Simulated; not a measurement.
# How long does r²SCAN take for CH5GaMgSe?

CH5GaMgSe has 9 atoms, and is taken here as neutral and with spin multiplicity 1. A run at the r²SCAN-D4/def2-SVP level (121 basis functions) took 3.3 s, on 2 threads of an Arm Neoverse V2. Every run below took under ten seconds.

Neighbour distances include: Ga–Se 2.67 Å, Mg–Se 2.82 Å, C–Se 1.97 Å, Mg–H 1.59 to 1.75 Å. Single points, run with an electronic-structure code. Hardware for each run: 2 threads of an Arm Neoverse V2.

| Method | Basis | Energy (hartree) | Wall time | Notes |
| --- | --- | --- | --- | --- |
| r²SCAN-D4 | def2-SVP (121 functions) | −4566.89780 | 3.3 s | no search from other starts |
| HF | STO-3G (55 functions) | −4511.79417 | 1.9 s |  |

No ratio is drawn from the two times, since the runs differ in settings.

The r²SCAN-D4/def2-SVP run was launched with `dft run input.yaml --threads 2 --pin off --max-ram 4350MiB --events-out events.jsonl --progress --plain --runs-dir runs`.

Times are wall-clock times, each measured once on a host shared with other jobs, which makes it rough. The times of the program are those of a development build of December 2026. Unless noted, its times include a search for a lower state from other starts. The results hold for the settings shown, and need not be converged.
